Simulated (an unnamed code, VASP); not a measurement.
# Timings for Mg8Ga16O33: HSE06 and more

The system is a supercell of composition Mg8Ga16O33 with a charge of −1 per cell. A run at the HSE06 level (57 atoms, 1×1×1 shifted k mesh) took 37 s in the unnamed code, on one NVIDIA GB300 GPU and 8 threads of an Arm Neoverse V2.

Cell: 57 atoms, edges of 8.360 Å, angles of 90°, 10.25 Å³ per atom. Single points with forces, populations and analysis of states, computed with the unnamed code. Settings: a 1×1×1 shifted k mesh; spin-polarised; symmetry off. Each run used one NVIDIA GB300 GPU and 8 threads of an Arm Neoverse V2.

| Method | Basis | Gap (eV) | Largest force (eV/Å) | Net moment (μB) | Wall time |
| --- | --- | --- | --- | --- | --- |
| r²SCAN | PAW, 500 eV | 2.09 | 0.177 | 1.00 | 6.5 s |
| HSE06 | PAW, 420 eV | 3.55 | 0.465 | 1.00 | 37 s |

No cost ratio is given, since the runs differ in settings.

Cell: 57 atoms, edges of 8.360 Å, angles of 90°, 10.25 Å³ per atom. Its atoms' positions may differ from those above. Single point with forces, stress, populations and fields on a grid, computed with VASP 6.6.1. Settings: plane waves to 520 eV with PAW (Ga_d, Mg, O); a 1×1×1 shifted k mesh; spin-polarised; symmetry off; PBEsol, on one NVIDIA H100 GPU and 1 MPI rank on an AMD EPYC 7R13 (Zen 3). Result: largest force 0.077 eV/Å, net moment 1.00 μB.

A busy host probably lengthened the run of PBEsol.

The HSE06 run was launched with `dft run in.yaml --threads 8 --pin off --max-ram 118750MiB --runs-dir r --events-out ev --progress --plain --backend cuda --devices 0,`.

Times are wall-clock times, each measured once on a host shared with other jobs, which makes it rough. Other jobs may have used the GPU too. The unnamed code was a development build of December 2026, and later builds may differ in speed. With spin, its times can include a search for a lower state. Gaps lie between the cell's highest filled and lowest empty level on the k mesh. The 1×1×1 mesh is coarse, and a denser one would cost more. Results belong to these settings; their convergence is not shown here.
